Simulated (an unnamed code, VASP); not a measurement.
# Timings for Y2HgSe4: PBEsol and r²SCAN

The system is a crystal of composition Y2HgSe4. A relaxation of cell and atoms at the r²SCAN+rVV10 level (7 atoms, 6×6×6 k mesh) needed 3.3 min in the unnamed code, on 4 threads of an Arm Neoverse V1.

Starting cell: 7 atoms, space group I-4, edges of 7.617 Å, angles of 134.4°, 134.4° and 66.5°, 31.75 Å³ per atom. Relaxation of cell and atoms, computed with the unnamed code. Settings: plane waves to 500 eV with PAW; a 6×6×6 k mesh; no spin polarisation. r²SCAN+rVV10 took 3.3 min on 4 threads of an Arm Neoverse V1. Result: relaxed volume 32.42 Å³/atom, gap 2.01 eV.

The cell is the same as at the start above. Single point with forces and stress, run with VASP 6.6.1. Settings: plane waves to 500 eV with PAW (Hg, Se, Y_sv); a 6×6×6 k mesh; no spin polarisation; PBEsol. Result: gap 1.63 eV, pressure 0.1 GPa, largest force 0.031 eV/Å.

The r²SCAN+rVV10 run was launched with `dft run input.yaml --threads 4 --pin off --max-ram 4608MiB --backend cpu --events-out ev --progress --plain --runs-dir out`.

Times are wall-clock times, each measured once on a shared host, where other jobs can slow it. The times of the unnamed code are those of a development build of December 2026. Gaps are read on the k mesh, which can miss the band edges. Results belong to these settings; their convergence is not shown here.
